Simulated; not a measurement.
# What PBE and r²SCAN cost for SrCa3Se4

The system is a crystal of composition SrCa3Se4. A run at the r²SCAN level (8 atoms, 4×4×4 k mesh) finished in 11 s, on 2 threads of an Arm Neoverse V1. Every run below took under a minute.

Cell: 8 atoms, space group Pm-3m, edges of 6.031 Å, angles of 90°, 27.42 Å³ per atom. Single points with forces and stress, computed with an electronic-structure code. Settings: a 4×4×4 k mesh; no spin polarisation. Hardware for each run: 2 threads of an Arm Neoverse V1.

| Method | Basis | Gap (eV) | Pressure (GPa) | Wall time | Notes |
| --- | --- | --- | --- | --- | --- |
| PBE | PAW, 420 eV | 2.10 | 0.5 | 7.2 s | also bands on a path |
| r²SCAN | PAW, 500 eV | 2.55 | 0.0 | 11 s |  |

No cost ratio is given, since the runs differ in settings.

The r²SCAN run was launched with `dft run input.yaml --threads 2 --pin off --max-ram 3686MiB --backend cpu --events-out ev --progress --plain --runs-dir out`.

Each time is the wall time of a single run on a shared host, where other jobs can slow it. The program was a development build of December 2026, and later builds may differ in speed. Gaps are read on the k mesh, which can miss the band edges. Results belong to these settings; their convergence is not shown here.
